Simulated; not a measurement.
How long does B3LYP take for H2S?

H2S has 3 atoms, and is taken here as neutral and with spin multiplicity 3, which need not be its ground state. A run at the B3LYP-D4/aug-cc-pVTZ level (96 basis functions) took 3.0 s, on 1 thread of an Arm Neoverse V2. Every run below took under ten seconds.

No bond of normal length joins S, H and H, which come within 1.86 Å. Single point with forces, computed with an electronic-structure code. Settings: aug-cc-pVTZ (96 functions); unrestricted. B3LYP-D4 took 3.0 s on 1 thread of an Arm Neoverse V2. Result: energy −399.22969 hartree, dipole 0.84 D.

Another geometry was used too. No bond of normal length joins S, H and H, which come within 1.54 Å. Single point with forces, run with an electronic-structure code. Settings: aug-cc-pVTZ (96 functions); unrestricted. HF took 7.4 s on 1 thread of an Arm Neoverse V2. Result: energy −398.53697 hartree, dipole 0.28 D.

⟨S²⟩ of the unrestricted determinant reaches 2.49, against 2.00 for a pure spin state.

The B3LYP-D4 run was launched with:
    dft run input.yaml --threads 1 --pin off --max-ram 2560MiB --backend cpu --events-out ev --progress --plain --runs-dir out

Each time is the wall time of a single run on a host shared with other jobs, which makes it rough. The times of the program are those of a development build of December 2026. Unless noted, its times include a search for a lower state from other starts. The results hold for the settings shown, and need not be converged.
